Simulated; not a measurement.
# CH3F3Sn at 3 levels of theory: results, times and hardware

CH3F3Sn has 8 atoms, and is taken here with a charge of +1 and with spin multiplicity 2. A run at the PBE0-D4/def2-TZVP level (192 basis functions) finished in 3.7 s, on 4 threads of an Arm Neoverse V2, building on an earlier run. Every run below took under ten seconds.

Neighbour distances: Sn–F 1.92 Å, Sn–C 2.11 Å, C–H 1.10 Å. Single points, computed with an electronic-structure code. Settings: def2-TZVP (192 functions); unrestricted; no search from other starts; core potential; started from an earlier run. Each run used 4 threads of an Arm Neoverse V2.
- PBE-D4: 2.7 s; energy −553.23328 hartree
- r²SCAN-D4: 6.0 s; energy −553.49697 hartree
- PBE0-D4: 3.7 s; energy −553.21815 hartree

No ratio to PBE-D4 is drawn for r²SCAN-D4 or PBE0-D4, because of a start from an earlier run.

The PBE0-D4 run was launched with `dft run in.yaml --threads 4 --pin off --events-out ev --progress --plain --max-ram 3916MiB`.

Each time is the wall time of a single run on a host shared with other jobs, which makes it rough. The times of the program are those of a development build of December 2026. The results hold for the settings shown, and need not be converged.
